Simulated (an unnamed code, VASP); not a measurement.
Timings for MgSn2Se3: r²SCAN

The system is a crystal of composition MgSn2Se3. A relaxation of cell and atoms at the r²SCAN+rVV10 level (6 atoms, 6×6×2 k mesh) finished in 40 min in VASP, with 1 MPI rank on an Intel Xeon.

Starting cell: 6 atoms, space group P-3m1, edges of 4.101, 4.101 and 10.112 Å, angles of 90°, 90° and 120°, 24.55 Å³ per atom. Relaxation of cell and atoms, computed with VASP 6.6.1. Settings: plane waves to 660 eV with PAW (Mg, Se, Sn_d); a 6×6×2 k mesh; no spin polarisation. r²SCAN+rVV10 took 40 min with 1 MPI rank on an Intel Xeon. Result: relaxed volume 24.92 Å³/atom, no gap.

The time of r²SCAN+rVV10 includes a first relaxation with PBE, which took 4.6 min.

Starting cell: 6 atoms, space group P1, edges of 4.234, 4.122 and 10.193 Å, angles of 89°, 90.2° and 120.3°, 25.59 Å³ per atom. Relaxation of cell and atoms, computed with the unnamed code. Settings: plane waves to 420 eV with PAW; a 6×6×2 k mesh; no spin polarisation; PBEsol. Result: relaxed volume 24.55 Å³/atom, no gap.

Each step of the r²SCAN+rVV10 run was launched with:
    mpirun -np 1 vasp_std > vasp.out

Each time is the wall time of a single run on a host shared with other jobs, which makes it rough. The results hold for the settings shown, and need not be converged.
